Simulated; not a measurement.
# Timings for C5H8N2S: r²SCAN, CCSD(T) and more

C5H8N2S (SMILES CCc1nsc(C)n1) has 16 atoms, and is taken here as neutral and with spin multiplicity 1. A run at the CCSD(T)/def2-SVP level (156 basis functions) took 59 s, on 4 threads of an Arm Neoverse V1. Every run below took under five minutes.

Neighbour distances include: N–S 1.66 Å, C–S 1.73 Å, C–N 1.30 to 1.37 Å, C–C 1.49 to 1.52 Å. Single points, computed with an electronic-structure code. Each run used 4 threads of an Arm Neoverse V1.

| Method | Basis | Energy (hartree) | Correlation energy (hartree) | Wall time | Notes |
| --- | --- | --- | --- | --- | --- |
| MP2 | def2-TZVPP (371 functions) | −701.95567 | −1.40307 | 14 s | 12 frozen orbitals |
| CCSD(T) | def2-SVP (156 functions) | −701.31307 | −1.24644 | 59 s | 12 frozen orbitals |

No ratio is drawn from the two times, since the runs differ in settings.

Another geometry was used too. Neighbour distances include: N–S 1.63 Å, C–S 1.75 Å, C–N 1.29 to 1.36 Å, C–C 1.48 to 1.53 Å. Single point, run with an electronic-structure code. Settings: def2-SVP (156 functions); no search from other starts. r²SCAN-D4 took 2.6 s on 4 threads of an Arm Neoverse V1. Result: energy −702.49888 hartree.

The CCSD(T)/def2-SVP run was launched with `dft run input.yaml --threads 4 --pin off --max-ram 7830MiB --events-out events.jsonl --progress --plain --runs-dir runs`.

Times are wall-clock times, each measured once on a shared host, where other jobs can slow it. The program was a development build of December 2026, and later builds may differ in speed. Unless noted, its times include a search for a lower state from other starts. The results hold for the settings shown, and need not be converged.
